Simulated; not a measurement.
# CH9GeN: results and run times by method

CH9GeN has 12 atoms, and is taken here as neutral and with spin multiplicity 1. A run at the CCSD(T)/def2-TZVPP level (236 basis functions) took 2.0 min, on 4 threads of an Arm Neoverse V2. Every run below took under five minutes.

Neighbour distances include: Ge–N 1.84 Å, C–N 1.45 Å, Ge–H 1.54 to 1.55 Å, N–H 1.01 Å. No bond of normal length joins CH7GeN and H2, which come within 2.58 Å. The geometry need not be a minimum. Single points, computed with an electronic-structure code. Each one ran with 4 threads of an Arm Neoverse V2.

| Method | Basis | Energy (hartree) | Correlation energy (hartree) | HOMO–LUMO gap (eV) | Wall time | Notes |
| --- | --- | --- | --- | --- | --- | --- |
| BLYP-D4 | def2-TZVPP (236 functions) | −2175.28539 | – | – | 1.7 s |  |
| PBE-D4 | def2-TZVPP (236 functions) | −2174.82237 | – | – | 1.6 s |  |
| B97M-V | def2-TZVPP (236 functions) | −2174.87797 | – | – | 7.5 s |  |
| r²SCAN-D4 | def2-TZVPP (236 functions) | −2175.20358 | – | – | 3.4 s |  |
| HF | STO-3G (37 functions) | −2148.09720 | – | – | 0.10 s |  |
| B3LYP-D4 | def2-TZVPP (236 functions) | −2175.34565 | – | – | 1.9 s |  |
| PBE0-D4 | def2-TZVPP (236 functions) | −2174.89389 | – | 7.25 | 2.3 s |  |
| ωB97M-V | def2-TZVPP (236 functions) | −2175.08439 | – | – | 7.0 s |  |
| PBE-QIDH | def2-TZVPP (236 functions) | −2174.55283 | – | – | 4.2 s | 11 frozen orbitals |
| MP2 | def2-QZVPP (473 functions) | −2173.95409 | −0.98607 | – | 19 s | 11 frozen orbitals |
| RPA@PBE | def2-TZVPP (236 functions) | −2174.03999 | −1.17112 | – | 4.1 s | 11 frozen orbitals |
| CCSD(T) | def2-TZVPP (236 functions) | −2173.67953 | −0.75912 | – | 2.0 min | 11 frozen orbitals |

At the same numerical settings on the same kind of machine, PBE-QIDH/def2-TZVPP took about 2.7 times as long as PBE-D4/def2-TZVPP, RPA@PBE/def2-TZVPP about 2.6 times and CCSD(T)/def2-TZVPP about 77 times. No ratio to PBE-D4/def2-TZVPP is drawn for MP2/def2-QZVPP, since the runs differ in settings.

The CCSD(T)/def2-TZVPP run was launched with `dft run in.yaml --threads 4 --pin off --events-out ev --progress --plain --max-ram 9574MiB`.

Each time is the wall time of a single run on a host shared with other jobs, which makes it rough. The times of the program are those of a development build of December 2026. Unless noted, its times include a search for a lower state from other starts. The results hold for the settings shown, and need not be converged.
